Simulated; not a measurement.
# How long does r²SCAN take for V2SF4?

The system is a crystal of composition V2SF4. A run at the r²SCAN level (7 atoms, 8×8×8 k mesh) took 3.1 min, on 1 thread of an Intel Xeon Platinum 8488C (Sapphire Rapids).

Cell: 7 atoms, space group Cmmm, edges of 7.334, 7.334 and 3.894 Å, angles of 90°, 90° and 148.5°, 15.62 Å³ per atom. Single points with forces, stress and populations, run with an electronic-structure code. Settings: an 8×8×8 k mesh; spin-polarised. Each run used 1 thread of an Intel Xeon Platinum 8488C (Sapphire Rapids).
- PBE (plane waves to 420 eV with PAW; started from an earlier run; also bands on a path, DOS and Bader charges): 3.0 min; no gap, pressure 0.0 GPa, largest force 0.004 eV/Å, net moment 4.00 μB
- r²SCAN (plane waves to 500 eV with PAW): 3.1 min; gap 0.40 eV, pressure −2.3 GPa, largest force 0.357 eV/Å, net moment 4.00 μB

No ratio is drawn from the two times, since the runs differ in settings.

The r²SCAN run was launched with `dft run input.yaml --threads 1 --pin off --max-ram 2560MiB --backend cpu --events-out ev --progress --plain --runs-dir out`.

Each time is the wall time of a single run on a host shared with other jobs, which makes it rough. The program was a development build of December 2026, and later builds may differ in speed. With spin, its times can include a search for a lower state. Gaps are read on the k mesh, which can miss the band edges. Some runs may not have reached the lowest state. Results belong to these settings; their convergence is not shown here.
